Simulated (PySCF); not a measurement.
# C5H5BrOSi: results and run times by method

C5H5BrOSi (SMILES O=CC1=C(Br)[SiH2]C=C1) has 13 atoms, and is taken here as neutral and with spin multiplicity 1. A run at the B3LYP/def2-SVP level (159 basis functions) finished in 16 s in PySCF, on 1 thread of an Intel Xeon Platinum 8259CL (Cascade Lake). Every run below took under a minute.

Neighbour distances include: C–Br 1.88 Å, Si–C 1.88 to 1.91 Å, C–O 1.21 Å, C–C 1.34 to 1.46 Å. NMR calculation, computed with PySCF 2.14.0 (with in-house routines). Settings: pcSseg-1 (192 functions); density fitting; continuum solvent, acetonitrile. mPW1PW91 took 42 s on 1 thread of an Intel Xeon Platinum 8259CL (Cascade Lake). Result: mean C shielding 22.7 ppm, mean H shielding 24.87 ppm, HOMO–LUMO gap 4.38 eV.

The geometry is the same as above. Single point, computed with PySCF 2.14.0 (with in-house routines). Settings: def2-SVP (159 functions); density fitting; continuum solvent, acetonitrile. B3LYP took 16 s on 1 thread of an Intel Xeon Platinum 8259CL (Cascade Lake). Result: energy −3131.81044 hartree, HOMO–LUMO gap 4.01 eV, dipole 3.91 D.

Each time is the wall time of a single run on a shared host, where other jobs can slow it. The results hold for the settings shown, and need not be converged.
